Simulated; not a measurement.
# The cost of calculations on LuRh2Tl

The system is a crystal of composition LuRh2Tl. A relaxation of cell and atoms at the r²SCAN level (4 atoms, 12×12×12 k mesh) took 2.8 min, on 1 thread of an Arm Neoverse V2.

Starting cell: 4 atoms, space group Fm-3m, edges of 4.694 Å, angles of 60°, 18.28 Å³ per atom. Relaxations of cell and atoms, run with an electronic-structure code. Settings: a 12×12×12 k mesh; no spin polarisation. Each run used 1 thread of an Arm Neoverse V2.

| Method | Basis | Relaxed volume (Å³/atom) | Gap (eV) | Wall time |
| --- | --- | --- | --- | --- |
| PBE | PAW, 420 eV | 18.24 | none | 56 s |
| r²SCAN | PAW, 500 eV | 17.72 | none | 2.8 min |

No ratio is drawn from the two times, since the runs differ in settings.

The r²SCAN run was launched with `dft run input.yaml --threads 1 --pin off --max-ram 2560MiB --backend cpu --events-out ev --progress --plain --runs-dir out`.

Times are wall-clock times, each measured once on a host shared with other jobs, which makes it rough. The times of the program are those of a development build of December 2026. Results belong to these settings; their convergence is not shown here.
